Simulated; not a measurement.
# How long does CCSDT(Q) take for CH2Zr?

CH2Zr has 4 atoms, and is taken here with a charge of +1 and with spin multiplicity 6, which need not be its ground state. A run at the CCSDT(Q)/def2-SVP level (55 basis functions) took 99 s, on 1 thread of an Arm Neoverse V1. Every run below took under five minutes.

Neighbour distances: Zr–C 2.19 Å, C–H 1.10 Å. Single points, computed with an electronic-structure code. Settings: def2-SVP (55 functions); core potential. Each run used 1 thread of an Arm Neoverse V1.

| Method | Energy (hartree) | Correlation energy (hartree) | Wall time | Notes |
| --- | --- | --- | --- | --- |
| PBE | −85.72015 | – | 23 s | unrestricted |
| B97M-V | −85.78166 | – | 1.7 min | unrestricted |
| r²SCAN | −85.77851 | – | 48 s | unrestricted; also forces |
| HF | −85.10791 | – | 3.5 s | unrestricted |
| B3LYP | −85.78613 | – | 17 s | unrestricted |
| CAM-B3LYP | −85.69972 | – | 20 s | unrestricted |
| ωB97M-V | −85.65868 | – | 93 s | unrestricted; also forces |
| B2PLYP | −85.56348 | – | 56 s | 5 frozen orbitals; unrestricted |
| RPA@PBE | −85.35703 | −0.26779 | 36 s | 5 frozen orbitals; unrestricted |
| MRCISD+Q(9,11) | −85.24564 | – | 66 s | frozen core; restricted open-shell |
| CCSD | −85.24297 | −0.14183 | 26 s | 5 frozen orbitals; restricted open-shell |
| CCSDT(Q) | −85.24978 | −0.14187 | 99 s | 5 frozen orbitals; unrestricted |

No ratio to PBE is drawn for the higher levels, because of different settings or searches for a lower state.

The CCSDT(Q) run was launched with `dft run in.yaml --threads 1 --pin off --events-out ev --progress --plain --max-ram 2393MiB`.

Times are wall-clock times, each measured once on a shared host, where other jobs can slow it. The program was a development build of December 2026, and later builds may differ in speed. Unless noted, its times include a search for a lower state from other starts. The results hold for the settings shown, and need not be converged.
